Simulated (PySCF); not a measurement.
# C5H7ClO: results and run times by method

C5H7ClO (SMILES C=CCOC=CCl) has 14 atoms, and is taken here as neutral and with spin multiplicity 1. An NMR calculation at the LC-ωPBE/pcSseg-1 level (161 basis functions) needed 32 s in PySCF, on 1 thread of an Arm Neoverse V1. Every run below took under a minute.

Neighbour distances: C–Cl 1.72 Å, C–O 1.36 to 1.42 Å, C–C 1.32 to 1.51 Å, C–H 1.08 to 1.10 Å. NMR calculation, run with PySCF 2.14.0 (with in-house routines). Settings: pcSseg-1 (161 functions); density fitting. LC-ωPBE took 32 s on 1 thread of an Arm Neoverse V1. Result: mean C shielding 65.5 ppm, mean H shielding 26.13 ppm, HOMO–LUMO gap 11.60 eV.

Another geometry was used too. Neighbour distances: C–Cl 1.72 Å, C–O 1.35 to 1.41 Å, C–C 1.32 to 1.50 Å, C–H 1.08 to 1.10 Å. NMR calculation, computed with PySCF 2.14.0 (with in-house routines). Settings: pcSseg-1 (161 functions); density fitting; continuum solvent, water. KT3 took 14 s on 1 thread of an Arm Neoverse V1. Result: mean C shielding 71.5 ppm, mean H shielding 26.18 ppm, HOMO–LUMO gap 4.73 eV.

Times are wall-clock times, each measured once on a host shared with other jobs, which makes it rough. The results hold for the settings shown, and need not be converged.
